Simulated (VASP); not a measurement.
FeAl2O4: results and run times by method

The system is a crystal of composition FeAl2O4. A run at the r²SCAN level (14 atoms, 6×6×6 k mesh) took 9.6 min in VASP, with 1 MPI rank on an AMD EPYC (Zen 5).

Cell: 14 atoms, space group Fd-3m, edges of 5.767 Å, angles of 60°, 9.69 Å³ per atom. Single points with forces and stress, computed with VASP 6.6.1.

Method    Basis                    k mesh  Gap (eV)  Pressure (GPa)  Largest force (eV/Å)  Net moment (μB)  Wall time  Hardware                           Notes
PBEsol+U  PAW (Al, Fe, O), 520 eV  4×4×4   none      −0.8            0.801                 8.00             2.5 min    1 MPI rank, AMD EPYC 9R45 (Zen 5)  U = 5.3 eV on Fe; spin-polarised; also populations
r²SCAN    PAW (Al, Fe, O), 660 eV  6×6×6   none      −9.0            0.526                 –                9.6 min    1 MPI rank, AMD EPYC (Zen 5)       no spin polarisation

No ratio is drawn from the two times, since the runs differ in hardware and settings. The forces show that the atoms are well away from equilibrium. The time of r²SCAN includes a first step with PBE, which took 2.6 min.

Each step of the r²SCAN run was launched with:
    mpirun -np 1 vasp_std > vasp.out

Each time is the wall time of a single run on a shared host, where other jobs can slow it. The results hold for the settings shown, and need not be converged.
